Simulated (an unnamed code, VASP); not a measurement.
# Timings for CrCu3: r²SCAN

The system is a crystal of composition CrCu3. A relaxation of cell and atoms at the r²SCAN level (4 atoms, 12×12×12 k mesh) finished in 5.4 min in the unnamed code, on 1 thread of an Arm Neoverse V1.

Starting cell: 4 atoms, space group Pm-3m, edges of 3.727 Å, angles of 90°, 12.94 Å³ per atom. Relaxation of cell and atoms, computed with the unnamed code. Further output: populations. Settings: plane waves to 500 eV with PAW; a 12×12×12 k mesh; spin-polarised. r²SCAN took 5.4 min on 1 thread of an Arm Neoverse V1. Result: relaxed volume 12.54 Å³/atom, no gap, net moment 4.35 μB.

Another cell: 4 atoms, space group Pm-3m, edges of 3.652 Å, angles of 90°, 12.17 Å³ per atom. Single point with fields on a grid, computed with VASP 6.6.1. Settings: plane waves to 520 eV with PAW (Cr_pv, Cu); a 9×9×9 k mesh; no spin polarisation; PBEsol. Result: no gap, pressure −7.1 GPa.

The r²SCAN run was launched with `dft run input.yaml --threads 1 --pin off --max-ram 2560MiB --backend cpu --events-out ev --progress --plain --runs-dir out`.

Times are wall-clock times, each measured once on a shared host, where other jobs can slow it. The times of the unnamed code are those of a development build of December 2026. With spin, its times can include a search for a lower state. Some runs may not have reached the lowest state. The results hold for the settings shown, and need not be converged.
